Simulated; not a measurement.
# Si2HOF2: results and run times by method

Si2HOF2 (SMILES F[Si]1(F)O[SiH-]1) has 6 atoms, and is taken here with a charge of −1 and with spin multiplicity 1. A run at the CCSD(T)/def2-SVPD level (125 basis functions) needed 9.9 s, on 2 threads of an Intel Xeon 6975P-C (Granite Rapids). Every run below took under a minute.

Neighbour distances: Si–Si 2.27 Å, Si–F 1.66 Å, Si–O 1.66 to 1.87 Å, Si–H 1.56 Å. Single points, run with an electronic-structure code. Hardware for each run: 2 threads of an Intel Xeon 6975P-C (Granite Rapids).
- MP2 (def2-TZVPPD, 233 functions; 13 frozen orbitals): 4.2 s; energy −853.48889 hartree, correlation energy −0.98191 hartree
- CCSD(T) (def2-SVPD, 125 functions; 13 frozen orbitals): 9.9 s; energy −852.79599 hartree, correlation energy −0.83407 hartree

No cost ratio is given, since the runs differ in settings.

Another geometry was used too. Neighbour distances: Si–Si 2.23 Å, Si–F 1.67 Å, Si–O 1.68 to 1.75 Å, Si–H 1.53 Å. Single point, run with an electronic-structure code. Settings: def2-SVPD (125 functions); no search from other starts. r²SCAN-D4 took 1.4 s on 2 threads of an Intel Xeon 6975P-C (Granite Rapids). Result: energy −854.13833 hartree, HOMO–LUMO gap 2.68 eV.

The CCSD(T)/def2-SVPD run was launched with `dft run input.yaml --threads 2 --pin off --max-ram 4350MiB --events-out events.jsonl --progress --plain --runs-dir runs`.

Times are wall-clock times, each measured once on a host shared with other jobs, which makes it rough. The program was a development build of December 2026, and later builds may differ in speed. Unless noted, its times include a search for a lower state from other starts. Results belong to these settings; their convergence is not shown here.
